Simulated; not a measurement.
# Timings for Cd13Zn3O16: PBEsol and HSE06

The system is a periodic cell of composition Cd13Zn3O16. A run at the HSE06 level (192 atoms, 1×1×1 k mesh) needed 5.8 min, on one NVIDIA GB200 GPU and 8 threads of an Arm Neoverse V2. Every run below took under ten minutes.

Cell: 192 atoms, space group P1, edges of 14.119, 18.420 and 11.192 Å, angles of 90°, 15.16 Å³ per atom. Single point with forces, populations and analysis of states, computed with an electronic-structure code. Settings: plane waves to 420 eV with PAW; a 1×1×1 k mesh; no spin polarisation. HSE06 took 5.8 min on one NVIDIA GB200 GPU and 8 threads of an Arm Neoverse V2. Result: gap 1.26 eV, largest force 0.183 eV/Å.

Starting cell: 192 atoms, space group P1, edges of 14.193, 18.438 and 11.151 Å, angles of 90°, 15.20 Å³ per atom. Relaxation of the atoms and part of the cell, run with an electronic-structure code. Further output: populations. Settings: plane waves to 420 eV with PAW; a 1×1×1 shifted k mesh; no spin polarisation. PBEsol took 10 s on one NVIDIA GB200 GPU and 8 threads of an Arm Neoverse V2. Result: relaxed volume 15.16 Å³/atom, gap 1.69 eV.

The HSE06 run was launched with `dft run in.yaml --threads 8 --pin off --max-ram 118750MiB --runs-dir r --events-out ev --progress --plain --backend cuda --devices 0, --max-vram 170GiB`.

Times are wall-clock times, each measured once on a shared host, where other jobs can slow it. Other jobs may have used the GPU too. The times of the program are those of a development build of December 2026. Gaps are read on the k mesh, which can miss the band edges. Results belong to these settings; their convergence is not shown here.
